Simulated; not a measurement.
# TiH2Cl2 at 11 levels of theory: results, times and hardware

TiH2Cl2 has 5 atoms, and is taken here as neutral and with spin multiplicity 1. A run at the CCSD(T)/def2-TZVPP level (176 basis functions) took 23 s, on 4 threads of an Arm Neoverse V2, building on an earlier run.

Neighbour distances: Ti–Cl 2.17 Å, Ti–H 1.69 Å. Single points, computed with an electronic-structure code. Settings: no search from other starts; started from an earlier run. Hardware for each run: 4 threads of an Arm Neoverse V2.

| Method | Basis | Energy (hartree) | Correlation energy (hartree) | HOMO–LUMO gap (eV) | Dipole (D) | Wall time | Notes |
| --- | --- | --- | --- | --- | --- | --- | --- |
| PBE-D4 | def2-TZVP (131 functions) | −1770.59371 | – | 3.15 | 0.06 | 1.0 s | also forces |
| revPBE-D4 | def2-TZVP (131 functions) | −1770.93524 | – | 3.23 | – | 0.85 s |  |
| B97M-V | def2-TZVP (131 functions) | −1770.74107 | – | 3.84 | – | 3.1 s |  |
| r²SCAN-D4 | def2-TZVP (131 functions) | −1771.09841 | – | 3.70 | – | 1.9 s |  |
| B3LYP-D4 | def2-TZVP (131 functions) | −1771.24068 | – | 5.38 | – | 1.1 s |  |
| PBE0-D4 | def2-TZVP (131 functions) | −1770.67142 | – | 5.90 | – | 1.1 s |  |
| ωB97M-V | def2-TZVP (131 functions) | −1771.05983 | – | 10.70 | – | 4.0 s |  |
| PBE-QIDH | def2-TZVP (131 functions) | −1770.36128 | – | – | – | 1.9 s | 15 frozen orbitals |
| MP2 | def2-TZVP (131 functions) | −1769.42699 | −0.75735 | – | – | 0.75 s | 15 frozen orbitals |
| RPA@PBE | def2-TZVP (131 functions) | −1769.82325 | −1.23736 | – | – | 1.5 s | 15 frozen orbitals |
| CCSD(T) | def2-TZVPP (176 functions) | −1769.57265 | −0.89802 | – | – | 23 s | 15 frozen orbitals |

No ratio to PBE-D4/def2-TZVP is drawn for the higher levels, since the runs differ in settings.

The CCSD(T)/def2-TZVPP run was launched with `dft run in.yaml --threads 4 --pin off --events-out ev --progress --plain --max-ram 3916MiB`.

Each time is the wall time of a single run on a shared host, where other jobs can slow it. The times of the program are those of a development build of December 2026. The results hold for the settings shown, and need not be converged.
